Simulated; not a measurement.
# Timings for Ge2SbO4: PBE and r²SCAN

The system is a crystal of composition Ge2SbO4. A run at the r²SCAN level (7 atoms, 12×12×2 k mesh) took 41 s, on 1 thread of an Intel Xeon at 2.5 GHz (Skylake/Cascade Lake). Every run below took under a minute.

Cell: 7 atoms, space group P-3m1, edges of 2.955, 2.955 and 16.245 Å, angles of 90°, 90° and 120°, 17.55 Å³ per atom. Single points with forces and stress, run with an electronic-structure code. Settings: a 12×12×2 k mesh; no spin polarisation. Each run used 1 thread of an Intel Xeon at 2.5 GHz (Skylake/Cascade Lake).

| Method | Basis | Gap (eV) | Pressure (GPa) | Largest force (eV/Å) | Wall time |
| --- | --- | --- | --- | --- | --- |
| PBE | PAW, 420 eV | none | 0.0 | 0.013 | 23 s |
| r²SCAN | PAW, 500 eV | none | −5.1 | 0.634 | 41 s |

No ratio is drawn from the two times, since the runs differ in settings.

The r²SCAN run was launched with `dft run input.yaml --threads 1 --pin off --max-ram 2560MiB --backend cpu --events-out ev --progress --plain --runs-dir out`.

Times are wall-clock times, each measured once on a shared host, where other jobs can slow it. The times of the program are those of a development build of December 2026. The results hold for the settings shown, and need not be converged.
